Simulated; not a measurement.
What PBE and PBE0 cost for AlSi2H5

AlSi2H5 has 8 atoms, and is taken here as neutral and with spin multiplicity 1. A geometry optimisation at the PBE0-D4/def2-TZVP level (141 basis functions) took 24 s, on 2 threads of an Arm Neoverse V2. Every run below took under a minute.

Neighbour distances at the start: Si–Si 2.42 Å, Al–Si 2.33 to 2.61 Å, Si–H 1.50 to 1.66 Å, Al–H 1.60 Å. Geometry optimisation, run with an electronic-structure code. Settings: def2-TZVP (141 functions). PBE0-D4 took 24 s on 2 threads of an Arm Neoverse V2. Result: energy −824.03083 hartree, dipole 1.50 D.

Neighbour distances at the start: Si–Si 2.34 Å, Al–Si 2.41 Å, Si–H 1.42 to 1.50 Å, Al–H 1.59 Å. Geometry optimisation, run with an electronic-structure code. Settings: def2-SVP (79 functions). PBE-D4 took 24 s on 2 threads of an Arm Neoverse V2. Result: energy −823.66154 hartree, dipole 1.46 D.

The PBE0-D4/def2-TZVP run was launched with:
    dft run in.yaml --threads 2 --pin off --events-out ev --progress --plain --max-ram 4352MiB

Each time is the wall time of a single run on a host shared with other jobs, which makes it rough. The times of the program are those of a development build of December 2026. Unless noted, its times include a search for a lower state from other starts. The results hold for the settings shown, and need not be converged.
